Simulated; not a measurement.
# K2Se at 10 levels of theory: results, times and hardware

K2Se has 3 atoms, and is taken here with a charge of +1 and with spin multiplicity 4, which need not be its ground state. A run at the RPA@PBE/def2-TZVP level (114 basis functions) finished in 4.2 s, on 4 threads of an Arm Neoverse N1, building on an earlier run. Every run below took under a minute.

Neighbour distances: K–Se 3.99 Å. Single points, computed with an electronic-structure code. Settings: def2-TZVP (114 functions); unrestricted; started from an earlier run. Each one ran with 4 threads of an Arm Neoverse N1.

| Method | Energy (hartree) | Correlation energy (hartree) | Wall time | Notes |
| --- | --- | --- | --- | --- |
| BLYP-D4 | −3601.22210 | – | 7.5 s | no search from other starts |
| PBE-D4 | −3600.38144 | – | 3.3 s | no search from other starts |
| r²SCAN-D4 | −3601.08563 | – | 18 s | no search from other starts |
| HF | −3597.99600 | – | 2.0 s | no search from other starts |
| BHLYP-D4 | −3601.19774 | – | 7.0 s | no search from other starts |
| LC-ωPBE | −3600.53991 | – | 8.5 s | no search from other starts |
| PBE0-D4 | −3600.55361 | – | 15 s |  |
| B2PLYP | −3600.49697 | – | 8.5 s | 19 frozen orbitals; no search from other starts |
| MP2 | −3598.52590 | −0.52990 | 2.2 s | 19 frozen orbitals; no search from other starts |
| RPA@PBE | −3598.81748 | −0.84587 | 4.2 s | 19 frozen orbitals; no search from other starts |

No ratio to PBE-D4 is drawn for the higher levels, because of different settings or a start from an earlier run.

The RPA@PBE run was launched with `dft run in.yaml --threads 4 --pin off --events-out ev --progress --plain --max-ram 3916MiB`.

Each time is the wall time of a single run on a host shared with other jobs, which makes it rough. The times of the program are those of a development build of December 2026. Unless noted, its times include a search for a lower state from other starts. The results hold for the settings shown, and need not be converged.
